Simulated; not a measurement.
# What r²SCAN and CCSD(T) cost for B2H2O2Cl2F2

B2H2O2Cl2F2 (SMILES [OH2+][B-](F)(F)[O+]=[B-](Cl)Cl) has 10 atoms, and is taken here as neutral and with spin multiplicity 1. A run at the CCSD(T)/def2-SVP level (130 basis functions) needed 64 s, on 2 threads of an Intel Xeon at 2.5 GHz (Skylake/Cascade Lake). Every run below took under five minutes.

Neighbour distances: B–Cl 1.75 to 1.81 Å, B–F 1.34 to 1.36 Å, B–O 1.31 to 1.67 Å, O–H 0.97 to 0.98 Å. Single points, run with an electronic-structure code. Each one ran with 2 threads of an Intel Xeon at 2.5 GHz (Skylake/Cascade Lake).
- PBE0 (def2-SVPD, 202 functions; also forces): 21 s; energy −1320.49909 hartree, HOMO–LUMO gap 8.59 eV, dipole 4.04 D
- MP2 (def2-TZVPP, 298 functions; 16 frozen orbitals): 25 s; energy −1320.22293 hartree, correlation energy −1.55290 hartree
- CCSD(T) (def2-SVP, 130 functions; 16 frozen orbitals): 64 s; energy −1319.11205 hartree, correlation energy −1.24116 hartree

No ratio to PBE0/def2-SVPD is drawn for MP2/def2-TZVPP or CCSD(T)/def2-SVP, since the runs differ in settings.

Another geometry was used too. Neighbour distances: B–Cl 1.73 to 1.74 Å, B–F 1.34 to 1.35 Å, B–O 1.31 to 1.80 Å, O–H 0.97 Å. Single point, computed with an electronic-structure code. Settings: def2-SVP (130 functions); no search from other starts. r²SCAN-D4 took 4.8 s on 2 threads of an Intel Xeon at 2.5 GHz (Skylake/Cascade Lake). Result: energy −1320.92608 hartree, HOMO–LUMO gap 6.99 eV.

The CCSD(T)/def2-SVP run was launched with `dft run input.yaml --threads 2 --pin off --max-ram 6090MiB --events-out events.jsonl --progress --plain --runs-dir runs`.

Each time is the wall time of a single run on a host shared with other jobs, which makes it rough. The times of the program are those of a development build of December 2026. Unless noted, its times include a search for a lower state from other starts. Results belong to these settings; their convergence is not shown here.
